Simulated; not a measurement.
Ti35MnO72: results and run times by method

The system is a supercell of composition Ti35MnO72 with a charge of +1 per cell. A run at the HSE06 level (108 atoms, 1×1×1 shifted k mesh) finished in 63 s, on one NVIDIA GB200 GPU and 8 threads of an Arm Neoverse V2. Every run below took under five minutes.

Cell: 108 atoms, edges of 11.311, 11.311 and 9.548 Å, angles of 90°, 11.31 Å³ per atom. Single point with forces, populations and analysis of states, run with an electronic-structure code. Settings: plane waves to 420 eV with PAW; a 1×1×1 shifted k mesh; no spin polarisation; symmetry off. HSE06 took 63 s on one NVIDIA GB200 GPU and 8 threads of an Arm Neoverse V2. Result: gap 2.48 eV, largest force 1.067 eV/Å.

The forces show that the atoms are well away from equilibrium.

Starting cell: 108 atoms, edges of 11.311, 11.311 and 9.548 Å, angles of 90°, 11.31 Å³ per atom. Its atoms' positions may differ from those above. Relaxation of the atoms, computed with an electronic-structure code. Further output: populations. Settings: plane waves to 420 eV with PAW; a 1×1×1 shifted k mesh; spin-polarised; symmetry off. PBEsol took 20 s on one NVIDIA GB200 GPU and 8 threads of an Arm Neoverse V2. Result: gap 0.37 eV, net moment 2.00 μB.

The HSE06 run was launched with:
    dft run in.yaml --threads 8 --pin off --max-ram 118750MiB --runs-dir r --events-out ev --progress --plain --backend cuda --devices 0, --max-vram 170GiB

Times are wall-clock times, each measured once on a shared host, where other jobs can slow it. Other jobs may have used the GPU too. The times of the program are those of a development build of December 2026. With spin, its times can include a search for a lower state. Gaps lie between the cell's highest filled and lowest empty level on the k mesh. The results hold for the settings shown, and need not be converged.
